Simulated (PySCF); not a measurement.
# What mPW1PW91 and B3LYP cost for C8H14O

C8H14O (SMILES COC1C(C)CC2CC21) has 23 atoms, and is taken here as neutral and with spin multiplicity 1. A run at the B3LYP/def2-SVP level (196 basis functions) needed 45 s in PySCF, on 1 thread of an Intel Xeon at 2.5 GHz. Every run below took under five minutes.

Neighbour distances: C–O 1.40 to 1.41 Å, C–C 1.50 to 1.55 Å, C–H 1.08 to 1.10 Å. NMR calculation, computed with PySCF 2.14.0 (with in-house routines). Settings: 6-31G* (154 functions); density fitting. mPW1PW91 took 74 s on 1 thread of an Intel Xeon at 2.5 GHz. Result: mean C shielding 157.4 ppm, mean H shielding 30.54 ppm, HOMO–LUMO gap 9.51 eV.

The geometry is the same as above. Single point, run with PySCF 2.14.0 (with in-house routines). Settings: def2-SVP (196 functions); density fitting. B3LYP took 45 s on 1 thread of an Intel Xeon at 2.5 GHz. Result: energy −388.17226 hartree, HOMO–LUMO gap 8.26 eV, dipole 0.99 D.

Times are wall-clock times, each measured once on a host shared with other jobs, which makes it rough. The results hold for the settings shown, and need not be converged.
